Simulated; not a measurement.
# The cost of calculations on SnH4S3

SnH4S3 has 8 atoms, and is taken here with a charge of +1 and with spin multiplicity 2. A run at the B3LYP5/ANO-RCC-VTZP level (226 basis functions) took 1.7 min, on 4 threads of an Arm Neoverse V1. Every run below took under five minutes.

Neighbour distances: Sn–S 2.40 Å, Sn–H 1.70 Å, S–H 1.34 Å. Single points, run with an electronic-structure code. Hardware for each run: 4 threads of an Arm Neoverse V1.
- B3LYP5 (ANO-RCC-VTZP, 226 functions; unrestricted; also forces): 1.7 min; energy −7376.28948 hartree
- r²SCAN0-D4 (STO-3G, 58 functions; restricted open-shell): 40 s; energy −7149.20372 hartree

No cost ratio is given, since the runs differ in settings.

The B3LYP5/ANO-RCC-VTZP run was launched with `dft run in.yaml --threads 4 --pin off --events-out ev --progress --plain --max-ram 10444MiB`.

Each time is the wall time of a single run on a host shared with other jobs, which makes it rough. The program was a development build of December 2026, and later builds may differ in speed. Unless noted, its times include a search for a lower state from other starts. Results belong to these settings; their convergence is not shown here.
